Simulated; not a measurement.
# NaIn31O47: results and run times by method

The system is a supercell of composition NaIn31O47. A run at the HSE06 level (79 atoms, 1×1×1 k mesh) needed 1.9 min, on 8 threads of an Intel Xeon Platinum 8259CL (Cascade Lake), building on an earlier run.

Cell: 79 atoms, edges of 10.289 Å, angles of 90°, 13.79 Å³ per atom. Single points with forces, run with an electronic-structure code. Settings: no spin polarisation. Each one ran with 8 threads of an Intel Xeon Platinum 8259CL (Cascade Lake).

| Method | Basis | k mesh | Gap (eV) | Largest force (eV/Å) | Wall time | Notes |
| --- | --- | --- | --- | --- | --- | --- |
| PBE | PAW (an earlier set), 420 eV | 2×2×2 shifted | 1.65 | 0.057 | 57 s | started from an earlier run; also populations and analysis of states |
| r²SCAN | PAW (an earlier set), 500 eV | 1×1×1 | 1.12 | 0.279 | 19 s |  |
| HSE06 | PAW (an earlier set), 420 eV | 1×1×1 | 2.13 | 0.438 | 1.9 min | started from an earlier run; also populations and analysis of states |

No ratio to PBE is drawn for r²SCAN or HSE06, since the runs differ in settings.

The HSE06 run was launched with `dft run input.yaml --threads 8 --pin off --max-ram 19783MiB --backend cpu --events-out ev --progress --plain --runs-dir out`.

Times are wall-clock times, each measured once on a host shared with other jobs, which makes it rough. The program was a development build of December 2026, and later builds may differ in speed. Gaps lie between the cell's highest filled and lowest empty level on the k mesh. The results hold for the settings shown, and need not be converged.
